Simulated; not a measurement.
# C4H3F2NSe: results and run times by method

C4H3F2NSe (SMILES FCc1cn[se]c1F) has 11 atoms, and is taken here as neutral and with spin multiplicity 1. A run at the r²SCAN-D4/def2-SVP level (145 basis functions) needed 2.6 s, on 4 threads of an Arm Neoverse V1.

Neighbour distances include: N–Se 1.78 Å, C–Se 1.86 Å, C–F 1.33 to 1.37 Å, C–N 1.30 Å. Single points, computed with an electronic-structure code. Hardware for each run: 4 threads of an Arm Neoverse V1.

| Method | Basis | Energy (hartree) | Wall time | Notes |
| --- | --- | --- | --- | --- |
| r²SCAN-D4 | def2-SVP (145 functions) | −2809.36586 | 2.6 s | no search from other starts |
| HF | STO-3G (56 functions) | −2774.69279 | 0.30 s |  |

No cost ratio is given, since the runs differ in settings.

The r²SCAN-D4/def2-SVP run was launched with `dft run input.yaml --threads 4 --pin off --max-ram 7830MiB --events-out events.jsonl --progress --plain --runs-dir runs`.

Times are wall-clock times, each measured once on a shared host, where other jobs can slow it. The times of the program are those of a development build of December 2026. Unless noted, its times include a search for a lower state from other starts. The results hold for the settings shown, and need not be converged.
